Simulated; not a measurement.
What r²SCAN and CCSD(T) cost for C4H7NSSi

C4H7NSSi (SMILES [SiH3]c1c[nH]cc1S) has 14 atoms, and is taken here as neutral and with spin multiplicity 1. A run at the CCSD(T)/def2-SVP level (141 basis functions) finished in 13 s, on 2 threads of an Intel Xeon 6975P-C (Granite Rapids). Every run below took under a minute.

Neighbour distances include: C–S 1.78 Å, Si–C 1.86 Å, C–N 1.37 Å, C–C 1.38 to 1.44 Å. Single points, computed with an electronic-structure code. Each run used 2 threads of an Intel Xeon 6975P-C (Granite Rapids).

Method   Basis                       Energy (hartree)  Correlation energy (hartree)  Wall time  Notes
MP2      def2-TZVPP (337 functions)  −897.68709        −1.14434                      9.9 s      15 frozen orbitals
CCSD(T)  def2-SVP (141 functions)    −897.09304        −1.02057                      13 s       15 frozen orbitals

No ratio is drawn from the two times, since the runs differ in settings.

Another geometry was used too. Neighbour distances include: C–S 1.76 Å, Si–C 1.87 Å, C–N 1.35 to 1.36 Å, C–C 1.37 to 1.42 Å. Single point, run with an electronic-structure code. Settings: def2-SVP (141 functions); no search from other starts. r²SCAN-D4 took 1.9 s on 2 threads of an Intel Xeon 6975P-C (Granite Rapids). Result: energy −898.51598 hartree, HOMO–LUMO gap 4.81 eV.

The CCSD(T)/def2-SVP run was launched with:
    dft run input.yaml --threads 2 --pin off --max-ram 5220MiB --events-out events.jsonl --progress --plain --runs-dir runs

Times are wall-clock times, each measured once on a shared host, where other jobs can slow it. The times of the program are those of a development build of December 2026. Unless noted, its times include a search for a lower state from other starts. Results belong to these settings; their convergence is not shown here.
